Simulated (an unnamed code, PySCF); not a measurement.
# How long does CCSD(T) take for SiNH5?

SiNH5 has 7 atoms, and is taken here with a charge of +1 and with spin multiplicity 2. A run at the CCSD(T)/def2-TZVPP level (143 basis functions) took 20 s in the unnamed code, on 1 thread of an AMD EPYC 9R45 (Zen 5).

Neighbour distances: Si–N 1.84 Å, Si–H 1.48 to 1.50 Å, N–H 1.03 Å. Single points, computed with the unnamed code. Settings: def2-TZVPP (143 functions); unrestricted. Each one ran with 1 thread of an AMD EPYC 9R45 (Zen 5).

| Method | Energy (hartree) | Correlation energy (hartree) | Wall time | Notes |
| --- | --- | --- | --- | --- |
| PBE | −346.72969 | – | 1.5 s |  |
| SVWN5 | −345.29784 | – | 0.86 s |  |
| r²SCAN | −346.89797 | – | 2.4 s |  |
| HF | −346.05129 | – | 1.0 s |  |
| B3LYP | −346.98415 | – | 1.8 s |  |
| PBE0-D4 | −346.76629 | – | 1.8 s |  |
| ωB97M-V | −346.89449 | – | 5.1 s |  |
| B2PLYP | −346.78556 | – | 3.3 s | 6 frozen orbitals |
| MP2 | −346.34702 | −0.29572 | 1.5 s | 6 frozen orbitals |
| RPA@PBE | −346.59279 | −0.58830 | 2.5 s | 6 frozen orbitals |
| CCSD(T) | −346.39738 | −0.34609 | 20 s | 6 frozen orbitals |

No ratio to PBE is drawn for the higher levels, because of different settings or searches for a lower state. MP2 gives 85 % of the correlation energy of CCSD(T).

Another geometry was used too. Neighbour distances: Si–N 1.72 Å, Si–H 1.46 to 1.47 Å, N–H 1.01 Å. Single points, run with PySCF 2.14.0. Settings: STO-3G (19 functions); unrestricted. Each run used 1 thread of an Arm Neoverse V1.

| Method | Energy (hartree) | Correlation energy (hartree) | Notes |
| --- | --- | --- | --- |
| PBE | −342.64772 | – |  |
| r²SCAN | −342.83982 | – |  |
| PBE0 | −342.70797 | – |  |
| B2PLYP | −342.65424 | – | 6 frozen orbitals |
| MP2 | −342.10991 | −0.07719 | 6 frozen orbitals |
| CISD | −342.13775 | −0.10503 | 6 frozen orbitals |
| CCSD(T) | −342.14463 | −0.11190 | 6 frozen orbitals |
| CCSDT | −342.14501 | −0.11229 | 6 frozen orbitals |

CCSDT lies 0.38 millihartree below CCSD(T).

The CCSD(T)/def2-TZVPP run was launched with `dft run input.yaml --threads 1 --pin off --max-ram 3480MiB --events-out events.jsonl --progress --plain --runs-dir runs`.

Times are wall-clock times, each measured once on a host shared with other jobs, which makes it rough. The unnamed code was a development build of December 2026, and later builds may differ in speed. Unless noted, its times include a search for a lower state from other starts. The results hold for the settings shown, and need not be converged.
